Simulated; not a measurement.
# Timings for B65N63: PBE, HSE06 and more

The system is a supercell of composition B65N63 with a charge of −1 per cell. A run at the HSE06 level (128 atoms, 1×1×1 shifted k mesh) finished in 63 s, on one NVIDIA H100 GPU and 4 threads of an AMD EPYC 7R13 (Zen 3), building on an earlier run. Every run below took under five minutes.

Cell: 128 atoms, edges of 9.953, 9.953 and 12.991 Å, angles of 90°, 90° and 120°, 8.71 Å³ per atom. Single points with forces, computed with an electronic-structure code. Settings: spin-polarised; total moment held. Each run used one NVIDIA H100 GPU and 4 threads of an AMD EPYC 7R13 (Zen 3).
- PBE (plane waves to 420 eV with PAW (an earlier set); 2×2×2 shifted mesh; started from an earlier run; also populations, field gradients and analysis of states): 27 s; gap 0.74 eV, largest force 0.071 eV/Å, net moment 1.00 μB
- r²SCAN (plane waves to 500 eV with PAW (an earlier set); 1×1×1 shifted mesh): 8.9 s; gap 1.23 eV, largest force 0.109 eV/Å, net moment 1.00 μB
- HSE06 (plane waves to 420 eV with PAW (an earlier set); 1×1×1 shifted mesh; started from an earlier run; also populations, field gradients and analysis of states): 63 s; gap 1.74 eV, largest force 0.218 eV/Å, net moment 1.00 μB

No ratio to PBE is drawn for r²SCAN or HSE06, since the runs differ in settings.

Each time is the wall time of a single run on a shared host, where other jobs can slow it. Other jobs may have used the GPU too. The program was a development build of December 2026, and later builds may differ in speed. With spin, its times can include a search for a lower state. Gaps lie between the cell's highest filled and lowest empty level on the k mesh. The 1×1×1 mesh is coarse, and a denser one would cost more. The results hold for the settings shown, and need not be converged.
